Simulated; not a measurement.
# How long does B3LYP take for MgZnF2?

MgZnF2 has 4 atoms, and is taken here as neutral and with spin multiplicity 1. A run at the B3LYP-D4/def2-TZVPP level (158 basis functions) took 2.7 s, on 2 threads of an Intel Xeon Platinum 8375C (Ice Lake).

Neighbour distances: Mg–Zn 2.66 Å, Zn–F 1.76 Å. No bond of normal length joins F and MgZnF, which come within 2.14 Å. Single points, run with an electronic-structure code. Settings: def2-TZVPP (158 functions). Each one ran with 2 threads of an Intel Xeon Platinum 8375C (Ice Lake).

| Method | Energy (hartree) | HOMO–LUMO gap (eV) | Wall time |
| --- | --- | --- | --- |
| PBE-D4 | −2178.58766 | – | 5.5 s |
| r²SCAN-D4 | −2179.02005 | – | 3.6 s |
| B3LYP-D4 | −2179.21361 | – | 2.7 s |
| PBE0-D4 | −2178.58033 | 1.25 | 2.3 s |
| ωB97M-V | −2178.94279 | – | 7.5 s |

At the same numerical settings on the same kind of machine, r²SCAN-D4 took about 0.66 times as long as PBE-D4, and ωB97M-V about 1.4 times. A ratio under one can come from fewer iterations or a quieter host.

The B3LYP-D4 run was launched with `dft run in.yaml --threads 2 --pin off --events-out ev --progress --plain --max-ram 4352MiB`.

Times are wall-clock times, each measured once on a shared host, where other jobs can slow it. The program was a development build of December 2026, and later builds may differ in speed. Unless noted, its times include a search for a lower state from other starts. The results hold for the settings shown, and need not be converged.
